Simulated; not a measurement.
# How long does MP2 take for CH5NO3?

CH5NO3 (SMILES ONC(O)O) has 10 atoms, and is taken here as neutral and with spin multiplicity 1. A run at the MP2/def2-TZVPP level (225 basis functions) finished in 9.9 s, on 2 threads of an Intel Xeon at 2.5 GHz (Skylake/Cascade Lake). Every run below took under a minute.

Neighbour distances include: N–O 1.43 Å, C–O 1.39 to 1.40 Å, C–N 1.45 Å, O–H 0.97 Å. Single points, computed with an electronic-structure code. Hardware for each run: 2 threads of an Intel Xeon at 2.5 GHz (Skylake/Cascade Lake).

| Method | Basis | Energy (hartree) | Correlation energy (hartree) | HOMO–LUMO gap (eV) | Dipole (D) | Wall time | Notes |
| --- | --- | --- | --- | --- | --- | --- | --- |
| PBE0 | def2-TZVPD (239 functions) | −321.27828 | – | 7.49 | 0.29 | 12 s | also forces |
| MP2 | def2-TZVPP (225 functions) | −320.99614 | −1.10290 | – | – | 9.9 s | 5 frozen orbitals |
| CCSD(T) | def2-SVP (95 functions) | −320.42521 | −0.92274 | – | – | 13 s | 5 frozen orbitals |

No ratio to PBE0/def2-TZVPD is drawn for MP2/def2-TZVPP or CCSD(T)/def2-SVP, since the runs differ in settings.

Another geometry was used too. Neighbour distances include: N–O 1.43 Å, C–O 1.39 to 1.40 Å, C–N 1.44 Å, O–H 0.96 to 0.97 Å. Single point, computed with an electronic-structure code. Settings: def2-SVP (95 functions); no search from other starts. r²SCAN-D4 took 2.0 s on 2 threads of an Intel Xeon at 2.5 GHz (Skylake/Cascade Lake). Result: energy −321.06801 hartree.

The MP2/def2-TZVPP run was launched with `dft run input.yaml --threads 2 --pin off --max-ram 4350MiB --events-out events.jsonl --progress --plain --runs-dir runs`.

Times are wall-clock times, each measured once on a host shared with other jobs, which makes it rough. The program was a development build of December 2026, and later builds may differ in speed. Unless noted, its times include a search for a lower state from other starts. The results hold for the settings shown, and need not be converged.
